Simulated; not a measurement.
AlH4O: results and run times by method

AlH4O has 6 atoms, and is taken here as neutral and with spin multiplicity 2. A run at the CCSDT(Q)/cc-pVDZ level (52 basis functions) took 47 s, on 1 thread of an Intel Xeon Platinum 8375C (Ice Lake). Every run below took under a minute.

Neighbour distances: Al–H 1.59 Å, O–H 0.97 to 1.20 Å. No bond of normal length joins AlH2 and H2O, which come within 2.10 Å. The geometry need not be a minimum. Single points, run with an electronic-structure code. Each one ran with 1 thread of an Intel Xeon Platinum 8375C (Ice Lake).

Method          Basis                   Energy (hartree)  Correlation energy (hartree)  Dipole (D)  Wall time  Notes
PBE             cc-pVDZ (52 functions)  −319.72805        –                             –           2.7 s      unrestricted
r²SCAN          cc-pVDZ (52 functions)  −319.88603        –                             1.99        2.1 s      unrestricted; also forces
HF              cc-pVDZ (52 functions)  −319.00811        –                             –           0.39 s     unrestricted
B3LYP           cc-pVDZ (52 functions)  −319.97974        –                             –           1.1 s      unrestricted
r²SCANh         cc-pVDZ (52 functions)  −319.87885        –                             –           1.8 s      unrestricted
ωB97X-V         cc-pVDZ (52 functions)  −319.87796        –                             –           4.3 s      unrestricted
B2PLYP          cc-pVDZ (52 functions)  −319.75768        –                             –           1.8 s      6 frozen orbitals; unrestricted
MP2             6-31G (30 functions)    −319.10386        −0.17448                      –           0.63 s     6 frozen orbitals; restricted open-shell
RPA@PBE         cc-pVDZ (52 functions)  −319.45975        −0.47613                      –           4.1 s      6 frozen orbitals; unrestricted
SC-NEVPT2(3,3)  cc-pVDZ (52 functions)  −319.27894        –                             –           2.0 s      frozen core; restricted open-shell
CCSD(T)         cc-pVDZ (52 functions)  −319.31204        −0.30393                      –           7.0 s      6 frozen orbitals; unrestricted; also forces
CCSDT(Q)        cc-pVDZ (52 functions)  −319.31358        −0.30547                      –           47 s       6 frozen orbitals; unrestricted

No ratio to PBE/cc-pVDZ is drawn for the higher levels, because of different settings or searches for a lower state. CCSDT(Q)/cc-pVDZ lies 1.54 millihartree below CCSD(T)/cc-pVDZ.

The CCSDT(Q)/cc-pVDZ run was launched with:
    dft run in.yaml --threads 1 --pin off --events-out ev --progress --plain --max-ram 2393MiB

Times are wall-clock times, each measured once on a host shared with other jobs, which makes it rough. The program was a development build of December 2026, and later builds may differ in speed. Unless noted, its times include a search for a lower state from other starts. Results belong to these settings; their convergence is not shown here.
